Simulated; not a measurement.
# What HF and r²SCAN cost for CH4OSe

CH4OSe (SMILES C[OH+][Se]) has 7 atoms, and is taken here with a charge of +1 and with spin multiplicity 2. A run at the r²SCAN-D4/def2-SVP level (80 basis functions) took 6.3 s, on 1 thread of an Arm Neoverse V1.

Neighbour distances: Se–O 2.03 Å, C–O 1.44 Å, O–H 0.98 Å, C–H 1.09 Å. Single points, run with an electronic-structure code. Settings: unrestricted. Each one ran with 1 thread of an Arm Neoverse V1.
- r²SCAN-D4 (def2-SVP, 80 functions; no search from other starts): 6.3 s; energy −2516.46338 hartree
- HF (STO-3G, 32 functions): 0.74 s; energy −2486.88567 hartree

No ratio is drawn from the two times, since the runs differ in settings.

The r²SCAN-D4/def2-SVP run was launched with `dft run input.yaml --threads 1 --pin off --max-ram 2610MiB --events-out events.jsonl --progress --plain --runs-dir runs`.

Each time is the wall time of a single run on a host shared with other jobs, which makes it rough. The program was a development build of December 2026, and later builds may differ in speed. Unless noted, its times include a search for a lower state from other starts. The results hold for the settings shown, and need not be converged.
